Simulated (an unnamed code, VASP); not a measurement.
# Timings for Ca5Si8F8: HSE06 and more

The system is an interface cell of composition Ca5Si8F8. A run at the HSE06 level (21 atoms, 6×6×1 k mesh) took 24 s in the unnamed code, on one NVIDIA H100 GPU and 2 threads of an AMD EPYC 7R13 (Zen 3).

Cell: 21 atoms, edges of 3.868, 3.868 and 28.090 Å, angles of 90°, 90° and 120°. Single points, run with the unnamed code. Settings: no spin polarisation. Hardware for each run: one NVIDIA H100 GPU and 2 threads of an AMD EPYC 7R13 (Zen 3).
- r²SCAN (plane waves to 500 eV with PAW (an earlier set); 9×9×1 mesh; also forces): 7.7 s; gap 0.82 eV, largest force 0.117 eV/Å
- HSE06 (plane waves to 420 eV with PAW (an earlier set); 6×6×1 mesh): 24 s; gap 1.12 eV

No cost ratio is given, since the runs differ in settings.

The cell is the same as above. Single points with forces and stress, run with VASP 6.6.1. Settings: a 9×9×1 k mesh; no spin polarisation.
- PBE (plane waves to 520 eV with PAW (Ca_sv, F, Si)): gap 0.64 eV, largest force 0.026 eV/Å
- r²SCAN (plane waves to 580 eV with PAW (Ca_sv, F, Si)): gap 0.82 eV, largest force 0.109 eV/Å

r²SCAN includes a first step with PBE.

Each step of the r²SCAN (VASP) run was launched with `mpirun -np 1 vasp_std > vasp.out`.

Times are wall-clock times, each measured once on a shared host, where other jobs can slow it. Other jobs may have used the GPU too. The unnamed code was a development build of December 2026, and later builds may differ in speed. Gaps lie between the cell's highest filled and lowest empty level on the k mesh. Results belong to these settings; their convergence is not shown here.
